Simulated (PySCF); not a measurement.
# How long does PBE0 take for C5H10NO2?

C5H10NO2 (SMILES CN(C)C(=O)CC[O-]) has 18 atoms, and is taken here with a charge of −1 and with spin multiplicity 1. A TDDFT calculation at the PBE0/def2-SVPD level (246 basis functions) needed 45 s in PySCF, on 1 thread of an Arm Neoverse V2. Every run below took under a minute.

Neighbour distances: C–O 1.23 to 1.31 Å, C–N 1.36 to 1.44 Å, C–C 1.49 to 1.61 Å, C–H 1.09 to 1.13 Å. TDDFT calculations with polarisability, computed with PySCF 2.14.0 (with in-house routines). Settings: def2-SVPD (246 functions); density fitting. Hardware for each run: 1 thread of an Arm Neoverse V2.

| Method | Lowest singlet excitation (eV) | HOMO–LUMO gap (eV) | Wall time | Notes |
| --- | --- | --- | --- | --- |
| CAM-B3LYP | 4.27 | 6.31 | 37 s | 1 singlet |
| PBE0 | 3.62 | 4.35 | 45 s | 6 singlets and 2 triplets |

No ratio is drawn from the two times, since the runs differ in settings.

Each time is the wall time of a single run on a shared host, where other jobs can slow it. The results hold for the settings shown, and need not be converged.
